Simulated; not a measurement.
# What HF and r²SCAN cost for GaSiNH5F3

GaSiNH5F3 (SMILES [NH3+][SiH](F)[GaH-]([F])[F]) has 11 atoms, and is taken here as neutral and with spin multiplicity 1. A run at the r²SCAN-D4/def2-SVP level (131 basis functions) took 5.4 s, on 2 threads of an Arm Neoverse N1.

Neighbour distances include: Ga–Si 2.46 Å, Ga–F 1.80 to 1.81 Å, Si–F 1.63 Å, Si–N 1.97 Å. Single points, computed with an electronic-structure code. Each one ran with 2 threads of an Arm Neoverse N1.

| Method | Basis | Energy (hartree) | HOMO–LUMO gap (eV) | Wall time | Notes |
| --- | --- | --- | --- | --- | --- |
| r²SCAN-D4 | def2-SVP (131 functions) | −2570.99395 | 5.07 | 5.4 s | no search from other starts |
| HF | STO-3G (52 functions) | −2537.26957 | – | 0.62 s |  |

No cost ratio is given, since the runs differ in settings.

The r²SCAN-D4/def2-SVP run was launched with `dft run input.yaml --threads 2 --pin off --max-ram 6090MiB --events-out events.jsonl --progress --plain --runs-dir runs`.

Times are wall-clock times, each measured once on a shared host, where other jobs can slow it. The program was a development build of December 2026, and later builds may differ in speed. Unless noted, its times include a search for a lower state from other starts. Results belong to these settings; their convergence is not shown here.
